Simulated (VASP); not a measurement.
# The cost of calculations on Ga8SbAs7

The system is a crystal of composition Ga8SbAs7. A run at the r²SCAN level (16 atoms, 6×6×6 k mesh) took 11 min in VASP, with 4 MPI ranks on an Intel Xeon Platinum 8488C (Sapphire Rapids).

Cell: 16 atoms, space group F-43m, edges of 8.093 Å, angles of 60°, 23.43 Å³ per atom. Single points with bands on a path, computed with VASP 6.6.1. Settings: plane waves to 520 eV with PAW (As, Ga_d, Sb). Each run used 4 MPI ranks on an Intel Xeon Platinum 8488C (Sapphire Rapids).
- PBEsol+SOC (4×4×4 mesh; noncollinear spin; also forces, stress and populations): 13 min; pressure 0.1 GPa, largest force 0.020 eV/Å
- TB-mBJ (6×6×6 mesh; no spin polarisation): 13 min; gap 1.08 eV
- r²SCAN (6×6×6 mesh; no spin polarisation; also forces and stress): 11 min; gap 0.54 eV, pressure 0.3 GPa, largest force 0.017 eV/Å

No ratio to PBEsol+SOC is drawn for TB-mBJ or r²SCAN, since the runs differ in settings. The time of TB-mBJ includes a first step with PBE, which took 2.6 min. A busy host probably lengthened the run of r²SCAN.

The r²SCAN run was launched with `mpirun -np 4 vasp_std > vasp.out`.

Each time is the wall time of a single run on a host shared with other jobs, which makes it rough. Gaps are read on the k mesh, which can miss the band edges. Results belong to these settings; their convergence is not shown here.
